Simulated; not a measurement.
How long does PBE0 take for B6P6?

B6P6 has 12 atoms, and is taken here as neutral and with spin multiplicity 1. A run at the PBE0-D4/def2-TZVP level (408 basis functions) took 28 s, on 4 threads of an Arm Neoverse V1, building on an earlier run.

Neighbour distances: P–P 2.28 to 2.34 Å, B–P 1.75 to 2.29 Å, B–B 1.62 to 1.84 Å. Single points, run with an electronic-structure code. Settings: def2-TZVP (408 functions); no search from other starts; started from an earlier run. Each one ran with 4 threads of an Arm Neoverse V1.

Method     Energy (hartree)  HOMO–LUMO gap (eV)  Dipole (D)  Wall time  Notes
PBE-D4     −2196.16807       1.29                1.25        15 s       also forces
r²SCAN-D4  −2197.04287       1.50                –           23 s
PBE0-D4    −2196.33436       2.83                –           28 s

No ratio to PBE-D4 is drawn for r²SCAN-D4 or PBE0-D4, since the runs differ in settings.

The PBE0-D4 run was launched with:
    dft run in.yaml --threads 4 --pin off --events-out ev --progress --plain --max-ram 6963MiB

Each time is the wall time of a single run on a host shared with other jobs, which makes it rough. The times of the program are those of a development build of December 2026. The results hold for the settings shown, and need not be converged.
